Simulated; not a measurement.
The cost of calculations on C2H6BNO

C2H6BNO (SMILES CC(=N)BO) has 11 atoms, and is taken here as neutral and with spin multiplicity 1. A run at the CCSD(T)/def2-TZVPP level (239 basis functions) took 1.9 min, on 4 threads of an Arm Neoverse V1. Every run below took under five minutes.

Neighbour distances include: C–N 1.28 Å, B–O 1.35 Å, C–C 1.50 Å, B–C 1.58 Å. Single points, computed with an electronic-structure code. Each one ran with 4 threads of an Arm Neoverse V1.

Method     Basis                       Energy (hartree)  Correlation energy (hartree)  HOMO–LUMO gap (eV)  Dipole (D)  Wall time  Notes
PBE-D4     def2-TZVPP (239 functions)  −234.48342        –                             3.39                2.17        2.1 s      also forces
r²SCAN-D4  def2-TZVPP (239 functions)  −234.63942        –                             3.90                2.17        3.9 s      also forces
B3LYP-D4   def2-TZVPP (239 functions)  −234.79675        –                             5.48                2.12        3.5 s      also forces
PBE0-D4    def2-TZVPP (239 functions)  −234.50000        –                             5.94                –           2.1 s
ωB97X-V    def2-TZVPP (239 functions)  −234.70093        –                             10.71               –           6.0 s
B2PLYP     def2-TZVPP (239 functions)  −234.58508        –                             –                   –           4.6 s      5 frozen orbitals
MP2        def2-QZVPP (465 functions)  −234.29953        −0.93282                      –                   –           23 s       5 frozen orbitals
CCSD(T)    def2-TZVPP (239 functions)  −234.29862        −0.94292                      –                   –           1.9 min    5 frozen orbitals

At the same numerical settings on the same kind of machine, r²SCAN-D4/def2-TZVPP took about 1.9 times as long as PBE-D4/def2-TZVPP, and B3LYP-D4/def2-TZVPP about 1.7 times. No ratio to PBE-D4/def2-TZVPP is drawn for the other higher levels, since the runs differ in settings.

Neighbour distances at the start include: C–N 1.30 Å, B–O 1.36 Å, C–C 1.51 Å, B–C 1.59 Å. Geometry optimisations, run with an electronic-structure code.

Method     Basis                      Energy (hartree)  Dipole (D)  Wall time  Hardware
r²SCAN-D4  def2-SVP (100 functions)   −234.36442        2.22        45 s       1 thread, Arm Neoverse V1
PBE0-D4    def2-TZVP (191 functions)  −234.49655        2.12        22 s       4 threads, Arm Neoverse V1

No cost ratio is given, since the runs differ in hardware and settings.

The CCSD(T)/def2-TZVPP run was launched with:
    dft run in.yaml --threads 4 --pin off --events-out ev --progress --plain --max-ram 10444MiB

Each time is the wall time of a single run on a shared host, where other jobs can slow it. The program was a development build of December 2026, and later builds may differ in speed. Unless noted, its times include a search for a lower state from other starts. The results hold for the settings shown, and need not be converged.
